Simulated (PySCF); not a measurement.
# C3H3F5S at 2 levels of theory: results, times and hardware

C3H3F5S (SMILES FC(F)(F)C(F)(F)CS) has 12 atoms, and is taken here as neutral and with spin multiplicity 1. A TDDFT calculation at the CAM-B3LYP/def2-SVPD level (226 basis functions) needed 31 s in PySCF, on 1 thread of an Arm Neoverse V1.

Neighbour distances include: C–S 1.82 Å, C–F 1.33 to 1.36 Å, C–C 1.52 to 1.56 Å, S–H 1.33 Å. TDDFT calculations with polarisability, computed with PySCF 2.14.0 (with in-house routines). Settings: density fitting. Each run used 1 thread of an Arm Neoverse V1.

| Method | Basis | Lowest singlet excitation (eV) | HOMO–LUMO gap (eV) | Wall time | Notes |
| --- | --- | --- | --- | --- | --- |
| CAM-B3LYP | def2-SVPD (226 functions) | 5.76 | 9.73 | 31 s | 1 singlet |
| mPW1PW91 | def2-SVP (145 functions) | 6.17 | 8.07 | 15 s | 3 singlets and 5 triplets |

No cost ratio is given, since the runs differ in settings.

Each time is the wall time of a single run on a shared host, where other jobs can slow it. The results hold for the settings shown, and need not be converged.
